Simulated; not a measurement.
# How long does CCSD(T) take for C2H4LiO2?

C2H4LiO2 (SMILES COC=O.[Li+]) has 9 atoms, and is taken here with a charge of +1 and with spin multiplicity 1. A run at the CCSD(T)/def2-TZVPPD level (244 basis functions) needed 30 s, on 4 threads of an Intel Xeon 6975P-C (Granite Rapids). Every run below took under a minute.

Neighbour distances: C–O 1.23 to 1.44 Å, C–H 1.09 Å. No bond of normal length joins Li and C2H4O2, which come within 3.48 Å. Single points, computed with an electronic-structure code. Settings: def2-TZVPPD (244 functions). Hardware for each run: 4 threads of an Intel Xeon 6975P-C (Granite Rapids).
- PBE-D4: 1.1 s; energy −236.18616 hartree
- r²SCAN-D4: 1.7 s; energy −236.34475 hartree
- B3LYP-D4: 1.4 s; energy −236.48252 hartree
- PBE0-D4: 1.4 s; energy −236.19352 hartree, HOMO–LUMO gap 5.74 eV
- ωB97M-V: 3.6 s; energy −236.37795 hartree
- CCSD(T) (4 frozen orbitals): 30 s; energy −236.02935 hartree, correlation energy −0.88273 hartree

With matching settings and hardware, r²SCAN-D4 took about 1.6 times as long as PBE-D4, ωB97M-V about 3.4 times and CCSD(T) about 28 times.

The CCSD(T) run was launched with `dft run in.yaml --threads 4 --pin off --events-out ev --progress --plain --max-ram 9574MiB`.

Each time is the wall time of a single run on a shared host, where other jobs can slow it. The program was a development build of December 2026, and later builds may differ in speed. Unless noted, its times include a search for a lower state from other starts. The results hold for the settings shown, and need not be converged.
